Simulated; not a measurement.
# How long does r²SCAN take for HfNb3O3?

The system is a crystal of composition HfNb3O3. A run at the r²SCAN level (7 atoms, 8×8×8 k mesh) took 2.1 min, on 1 thread of an Intel Xeon at 2.7 GHz.

Cell: 7 atoms, space group Cm, edges of 4.802, 4.802 and 5.617 Å, angles of 115°, 115° and 89.9°, 14.84 Å³ per atom. Single points with forces and stress, run with an electronic-structure code. Settings: an 8×8×8 k mesh; no spin polarisation. Each run used 1 thread of an Intel Xeon at 2.7 GHz.

| Method | Basis | Gap (eV) | Pressure (GPa) | Largest force (eV/Å) | Wall time | Notes |
| --- | --- | --- | --- | --- | --- | --- |
| PBE | PAW, 420 eV | none | 0.0 | 0.003 | 5.7 min | also bands on a path, DOS, Bader charges, populations and fields on a grid |
| r²SCAN | PAW, 500 eV | none | −2.6 | 0.309 | 2.1 min |  |

No ratio is drawn from the two times, since the runs differ in settings.

The r²SCAN run was launched with `dft run input.yaml --threads 1 --pin off --max-ram 2560MiB --backend cpu --events-out ev --progress --plain --runs-dir out`.

Each time is the wall time of a single run on a shared host, where other jobs can slow it. The program was a development build of December 2026, and later builds may differ in speed. Results belong to these settings; their convergence is not shown here.
